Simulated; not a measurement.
How long does CCSD(T) take for CH7GaOSi?

CH7GaOSi (SMILES [SiH3]C[O][GaH2]) has 11 atoms, and is taken here as neutral and with spin multiplicity 1. A run at the CCSD(T)/def2-TZVPP level (250 basis functions) took 3.4 min, on 4 threads of an Arm Neoverse V1. Every run below took under five minutes.

Neighbour distances include: Ga–O 1.78 Å, Si–C 1.90 Å, C–O 1.41 Å, Ga–H 1.55 to 1.56 Å. Single points, computed with an electronic-structure code. Hardware for each run: 4 threads of an Arm Neoverse V1.

Method      Basis                       Energy (hartree)  Correlation energy (hartree)  HOMO–LUMO gap (eV)  Dipole (D)  Wall time  Notes
LDA         def2-TZVPP (250 functions)  −2326.78645       –                             3.94                –           1.6 s
revPBE-D4   def2-TZVPP (250 functions)  −2331.71208       –                             4.10                –           2.5 s
B97M-V      def2-TZVPP (250 functions)  −2331.46672       –                             4.46                –           13 s
r²SCAN-D4   def2-TZVPP (250 functions)  −2331.82932       –                             4.56                0.39        6.0 s      also forces
HSE06-D4    def2-TZVPP (250 functions)  −2331.41021       –                             5.38                –           4.4 s
PBE0-D4     def2-TZVPP (250 functions)  −2331.42430       –                             6.15                –           4.0 s
r²SCANh-D4  def2-TZVPP (250 functions)  −2331.81034       –                             5.34                –           6.5 s
PBE-QIDH    def2-TZVPP (250 functions)  −2330.98073       –                             –                   –           7.0 s      16 frozen orbitals
MP2         def2-QZVPP (483 functions)  −2330.15025       −1.06181                      –                   –           28 s       16 frozen orbitals
RPA@PBE     def2-TZVPP (250 functions)  −2330.25726       −1.30090                      –                   –           8.0 s      16 frozen orbitals
CCSD(T)     def2-TZVPP (250 functions)  −2329.87604       −0.84327                      –                   –           3.4 min    16 frozen orbitals

With matching settings and hardware, PBE-QIDH/def2-TZVPP took about 4.5 times as long as LDA/def2-TZVPP, RPA@PBE/def2-TZVPP about 5.2 times and CCSD(T)/def2-TZVPP about 130 times. No ratio to LDA/def2-TZVPP is drawn for r²SCAN-D4/def2-TZVPP or MP2/def2-QZVPP, since the runs differ in settings.

The CCSD(T)/def2-TZVPP run was launched with:
    dft run in.yaml --threads 4 --pin off --events-out ev --progress --plain --max-ram 10444MiB

Each time is the wall time of a single run on a shared host, where other jobs can slow it. The program was a development build of December 2026, and later builds may differ in speed. Unless noted, its times include a search for a lower state from other starts. The results hold for the settings shown, and need not be converged.
